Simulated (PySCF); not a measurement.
# Timings for SnSiH2Cl4: r²SCAN, MP2 and more

SnSiH2Cl4 (SMILES [Cl][SnH2][Si](Cl)(Cl)Cl) has 8 atoms, and is taken here as neutral and with spin multiplicity 1. A run at the MP2/3-21G level (100 basis functions) finished in 40 s in PySCF, on 1 thread of an Intel Xeon at 2.5 GHz (Skylake/Cascade Lake). Every run below took under five minutes.

Neighbour distances: Sn–Cl 2.33 Å, Sn–Si 2.56 Å, Si–Cl 2.04 Å, Sn–H 1.70 Å. Single points with forces, computed with PySCF 2.14.0. Each one ran with 1 thread of an Intel Xeon at 2.5 GHz (Skylake/Cascade Lake).

| Method | Basis | Energy (hartree) | Correlation energy (hartree) | HOMO–LUMO gap (eV) | Dipole (D) | Wall time | Notes |
| --- | --- | --- | --- | --- | --- | --- | --- |
| r²SCAN | STO-3G (74 functions) | −8073.80550 | – | 6.23 | 3.57 | 79 s |  |
| HF | STO-3G (74 functions) | −8068.66001 | – | 15.08 | 4.13 | 22 s |  |
| CAM-B3LYP | STO-3G (74 functions) | −8073.77744 | – | 10.39 | 3.78 | 79 s |  |
| PBE0 | def2-SVP (126 functions) | −2344.59380 | – | 6.87 | 2.15 | 1.7 min | core potential |
| MP2 | 3-21G (100 functions) | −8114.45539 | −0.27432 | – | – | 40 s | 43 frozen orbitals |

At the same numerical settings on the same kind of machine, CAM-B3LYP/STO-3G took about as long as r²SCAN/STO-3G. No ratio to r²SCAN/STO-3G is drawn for PBE0/def2-SVP or MP2/3-21G, since the runs differ in settings.

The MP2/3-21G run was launched with `OMP_NUM_THREADS=1 python input.py`.

Times are wall-clock times, each measured once on a shared host, where other jobs can slow it. Results belong to these settings; their convergence is not shown here.
